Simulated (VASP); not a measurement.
# The cost of calculations on Ti6PtSi16

The system is a supercell of composition Ti6PtSi16. A run at the r²SCAN level (23 atoms, 5×3×3 k mesh) took 51 min in VASP, with 1 MPI rank on an Intel Xeon.

Cell: 23 atoms, edges of 5.950, 9.814 and 9.568 Å, angles of 75.7°, 53.1° and 51.2°, 14.80 Å³ per atom. Single points with forces and stress, computed with VASP 6.6.1. Settings: a 5×3×3 k mesh; no spin polarisation. Hardware for each run: 1 MPI rank on an Intel Xeon.
- LDA (plane waves to 400 eV with PAW (Pt, Si, Ti_sv)): 13 min; no gap, pressure −4.1 GPa, largest force 0.192 eV/Å
- PBEsol (plane waves to 400 eV with PAW (Pt, Si, Ti_sv)): 17 min; no gap, pressure −1.4 GPa, largest force 0.089 eV/Å
- r²SCAN (plane waves to 440 eV with PAW (Pt, Si, Ti_sv)): 51 min; no gap, pressure 0.5 GPa, largest force 0.142 eV/Å

No ratio to LDA is drawn for r²SCAN, since the runs differ in settings. The time of r²SCAN includes a first step with PBE, which took 18 min.

Each step of the r²SCAN run was launched with `mpirun -np 1 vasp_std > vasp.out`.

Times are wall-clock times, each measured once on a host shared with other jobs, which makes it rough. The results hold for the settings shown, and need not be converged.
